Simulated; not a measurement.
# Timings for C2H6AlS: LDA, CCSD(T) and more

C2H6AlS (SMILES [CH3][Al][S]C) has 10 atoms, and is taken here as neutral and with spin multiplicity 2. A run at the CCSD(T)/def2-TZVPP level (230 basis functions) needed 15 min, on 4 threads of an Arm Neoverse V1.

Neighbour distances: Al–S 2.19 Å, C–S 1.82 Å, Al–C 1.97 Å, C–H 1.09 Å. Single points, run with an electronic-structure code. Settings: unrestricted. Each run used 4 threads of an Arm Neoverse V1.

| Method | Basis | Energy (hartree) | Correlation energy (hartree) | Dipole (D) | Wall time | Notes |
| --- | --- | --- | --- | --- | --- | --- |
| LDA | def2-TZVPP (230 functions) | −717.30742 | – | – | 1.7 s |  |
| BLYP-D4 | def2-TZVPP (230 functions) | −720.46929 | – | – | 3.0 s |  |
| B97M-V | def2-TZVPP (230 functions) | −720.34055 | – | – | 13 s |  |
| r²SCAN-D4 | def2-TZVPP (230 functions) | −720.39957 | – | 1.20 | 8.0 s | also forces |
| CAM-B3LYP-D4 | def2-TZVPP (230 functions) | −720.47044 | – | – | 5.5 s |  |
| HSE06-D4 | def2-TZVPP (230 functions) | −720.13626 | – | – | 5.5 s |  |
| PBE0-D4 | def2-TZVPP (230 functions) | −720.15519 | – | – | 5.5 s |  |
| B2PLYP | def2-TZVPP (230 functions) | −720.17635 | – | – | 6.5 s | 12 frozen orbitals |
| MP2 | def2-QZVPP (434 functions) | −719.39770 | −0.63194 | – | 23 s | 12 frozen orbitals |
| RPA@PBE | def2-TZVPP (230 functions) | −719.73067 | −1.03413 | – | 7.5 s | 12 frozen orbitals |
| CCSD(T) | def2-TZVPP (230 functions) | −719.40858 | −0.66475 | – | 15 min | 12 frozen orbitals |

No ratio to LDA/def2-TZVPP is drawn for the higher levels, because of different settings or searches for a lower state.

The CCSD(T)/def2-TZVPP run was launched with `dft run in.yaml --threads 4 --pin off --events-out ev --progress --plain --max-ram 10444MiB`.

Times are wall-clock times, each measured once on a host shared with other jobs, which makes it rough. The program was a development build of December 2026, and later builds may differ in speed. Unless noted, its times include a search for a lower state from other starts. Results belong to these settings; their convergence is not shown here.
